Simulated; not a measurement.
# How long does r²SCAN take for In3Se2?

The system is a crystal of composition In3Se2. A run at the r²SCAN level (5 atoms, 12×12×12 k mesh) needed 2.3 min, on 1 thread of an Arm Neoverse V1. Every run below took under five minutes.

Cell: 5 atoms, space group R-3m, edges of 9.614 Å, angles of 25°, 28.01 Å³ per atom. Single points with forces and stress, run with an electronic-structure code. Settings: a 12×12×12 k mesh; no spin polarisation. Each run used 1 thread of an Arm Neoverse V1.

| Method | Basis | Gap (eV) | Pressure (GPa) | Largest force (eV/Å) | Wall time | Notes |
| --- | --- | --- | --- | --- | --- | --- |
| PBE | PAW, 420 eV | none | 0.0 | 0.000 | 3.7 min | also bands on a path, DOS, Bader charges, populations and fields on a grid |
| r²SCAN | PAW, 500 eV | none | −1.5 | 0.095 | 2.3 min |  |

No ratio is drawn from the two times, since the runs differ in settings.

The r²SCAN run was launched with `dft run input.yaml --threads 1 --pin off --max-ram 2560MiB --backend cpu --events-out ev --progress --plain --runs-dir out`.

Times are wall-clock times, each measured once on a shared host, where other jobs can slow it. The times of the program are those of a development build of December 2026. Results belong to these settings; their convergence is not shown here.
